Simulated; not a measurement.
# How long does r²SCAN take for SrAl31O48?

The system is a supercell of composition SrAl31O48. A run at the r²SCAN level (80 atoms, 1×1×1 k mesh) finished in 4.6 s, on one NVIDIA H100 GPU and 4 threads of an AMD EPYC 7R13 (Zen 3). Every run below took under ten seconds.

Cell: 80 atoms, edges of 10.361 Å, angles of 55.3°, 8.76 Å³ per atom. Single points with forces, run with an electronic-structure code. Settings: a 1×1×1 k mesh; spin-polarised; total moment held. Each one ran with one NVIDIA H100 GPU and 4 threads of an AMD EPYC 7R13 (Zen 3).
- PBE (plane waves to 420 eV with PAW (an earlier set); started from an earlier run): 2.5 s; gap 0.10 eV, largest force 0.029 eV/Å, net moment 1.00 μB
- r²SCAN (plane waves to 500 eV with PAW (an earlier set)): 4.6 s; gap 0.17 eV, largest force 0.253 eV/Å, net moment 1.00 μB

No cost ratio is given, since the runs differ in settings.

Times are wall-clock times, each measured once on a shared host, where other jobs can slow it. Other jobs may have used the GPU too. The program was a development build of December 2026, and later builds may differ in speed. With spin, its times can include a search for a lower state. Gaps lie between the cell's highest filled and lowest empty level on the k mesh. The 1×1×1 mesh is coarse, and a denser one would cost more. Results belong to these settings; their convergence is not shown here.
